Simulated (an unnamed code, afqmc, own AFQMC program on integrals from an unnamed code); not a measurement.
What PBE and CCSD(T) cost for C2H7HfINO

C2H7HfINO has 13 atoms, and is taken here as neutral and with spin multiplicity 4, which need not be its ground state. A run at the CCSD(T)/def2-TZVPP level (328 basis functions) needed 2.0 min in the unnamed code, on one NVIDIA H100 GPU and 2 threads of an AMD EPYC 7R13 (Zen 3).

Neighbour distances include: Hf–I 2.83 Å, Hf–O 1.93 Å, Hf–N 2.32 Å, C–N 1.43 Å. Single points, run with the unnamed code. Settings: unrestricted; core potential. Each run used one NVIDIA H100 GPU and 2 threads of an AMD EPYC 7R13 (Zen 3).

Method   Basis                       Energy (hartree)  Correlation energy (hartree)  Wall time  Notes
PBE      def2-TZVP (256 functions)   −555.98423        –                             25 s
r²SCAN   def2-TZVP (256 functions)   −556.26517        –                             14 s
B3LYP    def2-TZVP (256 functions)   −556.35224        –                             14 s
PBE0     def2-TZVP (256 functions)   −555.99254        –                             18 s
ωB97M-V  def2-TZVP (256 functions)   −556.03696        –                             20 s
B2PLYP   def2-TZVP (256 functions)   −555.60857        –                             14 s       17 frozen orbitals
MP2      def2-QZVPP (601 functions)  −554.50340        −1.06980                      36 s       17 frozen orbitals
CCSD(T)  def2-TZVPP (328 functions)  −554.51142        −1.08944                      2.0 min    17 frozen orbitals

No ratio to PBE/def2-TZVP is drawn for the higher levels, because of different settings or searches for a lower state. A busy host probably lengthened several of these runs.

The geometry is the same as above. Single point, computed with afqmc (an in-house AFQMC program). Settings: def2-SVP (149 functions); unrestricted; 37 correlated electrons; integrals made beforehand. AFQMC/CISD (phaseless, with the CISD trial state; statistical error 0.69 millihartree) result: energy −554.02196 hartree.

The CCSD(T)/def2-TZVPP run was launched with:
    dft run in.yaml --threads 2 --pin off --events-out ev --progress --plain --max-ram 49920MiB --backend cuda --devices 0, --max-vram 37GiB

Each time is the wall time of a single run on a shared host, where other jobs can slow it. Other jobs may have used the GPU too. The unnamed code was a development build of December 2026, and later builds may differ in speed. Unless noted, its times include a search for a lower state from other starts. Results belong to these settings; their convergence is not shown here.
